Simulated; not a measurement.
How long does r²SCAN take for C2H6OSi?

C2H6OSi has 10 atoms, and is taken here as neutral and with spin multiplicity 1. A run at the r²SCAN-D4/def2-SVP level (90 basis functions) needed 1.5 s, on 2 threads of an Arm Neoverse V2. Every run below took under ten seconds.

Neighbour distances: C–O 1.39 to 1.40 Å, C–C 1.46 Å, Si–H 1.48 to 1.50 Å, C–H 1.08 Å. No bond of normal length joins C2H4O and SiH2, which come within 2.25 Å. Single points, run with an electronic-structure code. Each one ran with 2 threads of an Arm Neoverse V2.

Method     Basis                    Energy (hartree)  Wall time  Notes
r²SCAN-D4  def2-SVP (90 functions)  −444.09165        1.5 s      no search from other starts
HF         STO-3G (30 functions)    −437.61369        0.12 s

No ratio is drawn from the two times, since the runs differ in settings.

The r²SCAN-D4/def2-SVP run was launched with:
    dft run input.yaml --threads 2 --pin off --max-ram 4350MiB --events-out events.jsonl --progress --plain --runs-dir runs

Each time is the wall time of a single run on a host shared with other jobs, which makes it rough. The program was a development build of December 2026, and later builds may differ in speed. Unless noted, its times include a search for a lower state from other starts. Results belong to these settings; their convergence is not shown here.
